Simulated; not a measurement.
# How long does r²SCAN take for Cr6S6Br6?

The system is a slab of composition Cr6S6Br6. A relaxation of the atoms and part of the cell at the r²SCAN-D3(BJ) level (18 atoms, 10×8×1 k mesh) needed 51 min, on 8 threads of an Intel Xeon at 2.5 GHz (Skylake/Cascade Lake).

Starting cell: 18 atoms, edges of 3.508, 4.686 and 63.037 Å, angles of 90°. Relaxations of the atoms and part of the cell, computed with an electronic-structure code. Further output: populations. Settings: a 10×8×1 k mesh; spin-polarised. Hardware for each run: 8 threads of an Intel Xeon at 2.5 GHz (Skylake/Cascade Lake).

| Method | Basis | Gap (eV) | Net moment (μB) | Wall time |
| --- | --- | --- | --- | --- |
| LDA | PAW (an earlier set), 420 eV | 0.16 | 18.00 | 28 min |
| PBEsol | PAW (an earlier set), 420 eV | 0.34 | 18.00 | 26 min |
| r²SCAN-D3(BJ) | PAW (an earlier set), 500 eV | 0.95 | 18.00 | 51 min |

No ratio to LDA is drawn for r²SCAN-D3(BJ), since the runs differ in settings.

The r²SCAN-D3(BJ) run was launched with `dft run input.yaml --threads 8 --pin off --max-ram 30720MiB --backend cpu --events-out ev --progress --plain --runs-dir out`.

Each time is the wall time of a single run on a host shared with other jobs, which makes it rough. The program was a development build of December 2026, and later builds may differ in speed. With spin, its times can include a search for a lower state. Gaps lie between the cell's highest filled and lowest empty level on the k mesh. Some runs may not have reached the lowest state. The results hold for the settings shown, and need not be converged.
